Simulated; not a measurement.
# NaClF: results and run times by method

NaClF has 3 atoms, and is taken here as neutral and with spin multiplicity 2. A run at the PBE0-D4/def2-TZVPD level (121 basis functions) finished in 11 s, on 1 thread of an Arm Neoverse N1.

Neighbour distances: Na–Cl 3.20 Å, Cl–F 1.87 Å. Single point with forces, computed with an electronic-structure code. Settings: def2-TZVPD (121 functions); unrestricted. PBE0-D4 took 11 s on 1 thread of an Arm Neoverse N1. Result: energy −721.98975 hartree, dipole 13.78 D.

Another geometry was used too. Neighbour distances: Na–Cl 2.96 Å, Cl–F 1.90 Å. Single point with forces, run with an electronic-structure code. Settings: def2-TZVPD (121 functions); unrestricted. HF took 4.2 s on 1 thread of an Arm Neoverse V2. Result: energy −720.79219 hartree, dipole 13.98 D.

The PBE0-D4 run was launched with `dft run input.yaml --threads 1 --pin off --max-ram 2560MiB --backend cpu --events-out ev --progress --plain --runs-dir out`.

Times are wall-clock times, each measured once on a shared host, where other jobs can slow it. The times of the program are those of a development build of December 2026. Unless noted, its times include a search for a lower state from other starts. The results hold for the settings shown, and need not be converged.
